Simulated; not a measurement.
How long does MP2 take for CH5B2N?

CH5B2N has 9 atoms, and is taken here with a charge of +1 and with spin multiplicity 2. A run at the MP2/def2-QZVPP level (378 basis functions) finished in 73 s, on 2 threads of an Arm Neoverse V1.

Neighbour distances include: C–N 1.26 Å, B–N 1.34 Å, B–C 1.56 Å, C–H 1.10 Å. Single points, computed with an electronic-structure code. Settings: unrestricted. Hardware for each run: 2 threads of an Arm Neoverse V1.

Method     Basis                       Energy (hartree)  Correlation energy (hartree)  Wall time  Notes
PBE-D4     def2-TZVPP (194 functions)  −145.01514        –                             5.5 s
r²SCAN-D4  def2-TZVPP (194 functions)  −145.12838        –                             11 s
B3LYP-D4   def2-TZVPP (194 functions)  −145.24320        –                             6.5 s
PBE0-D4    def2-TZVPP (194 functions)  −145.02873        –                             6.0 s
ωB97M-V    def2-TZVPP (194 functions)  −145.13949        –                             33 s
B2PLYP     def2-TZVPP (194 functions)  −145.08256        –                             12 s       4 frozen orbitals
MP2        def2-TZVPP (194 functions)  −144.79027        −0.48733                      7.0 s      4 frozen orbitals
MP2        def2-QZVPP (378 functions)  −144.83091        −0.52103                      73 s       4 frozen orbitals

No ratio to PBE-D4/def2-TZVPP is drawn for the higher levels, because of different settings or searches for a lower state. ⟨S²⟩ of the unrestricted determinant reaches 0.93, against 0.75 for a pure spin state.

The MP2/def2-QZVPP run was launched with:
    dft run in.yaml --threads 2 --pin off --events-out ev --progress --plain --max-ram 4352MiB

Each time is the wall time of a single run on a host shared with other jobs, which makes it rough. The program was a development build of December 2026, and later builds may differ in speed. Unless noted, its times include a search for a lower state from other starts. Results belong to these settings; their convergence is not shown here.
